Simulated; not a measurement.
# Timings for Pd3S: PBE and r²SCAN

The system is a crystal of composition Pd3S. A relaxation of cell and atoms at the r²SCAN level (8 atoms, 10×10×6 k mesh) finished in 2.9 min, on 4 threads of an Intel Xeon Platinum 8259CL (Cascade Lake). Every run below took under ten minutes.

Starting cell: 8 atoms, space group Cmcm, edges of 4.553, 4.553 and 6.416 Å, angles of 90°, 90° and 72°, 15.81 Å³ per atom. Relaxations of cell and atoms, computed with an electronic-structure code. Settings: a 10×10×6 k mesh; no spin polarisation.
- PBE-D3(BJ) (plane waves to 420 eV with PAW): 6.1 min on 1 thread of an Arm Neoverse V2; relaxed volume 15.20 Å³/atom, no gap
- r²SCAN (plane waves to 500 eV with PAW): 2.9 min on 4 threads of an Intel Xeon Platinum 8259CL (Cascade Lake); relaxed volume 15.78 Å³/atom, no gap

No cost ratio is given, since the runs differ in hardware and settings.

The r²SCAN run was launched with `dft run input.yaml --threads 4 --pin off --max-ram 10240MiB --backend cpu --events-out ev --progress --plain --runs-dir out`.

Each time is the wall time of a single run on a host shared with other jobs, which makes it rough. The times of the program are those of a development build of December 2026. Results belong to these settings; their convergence is not shown here.
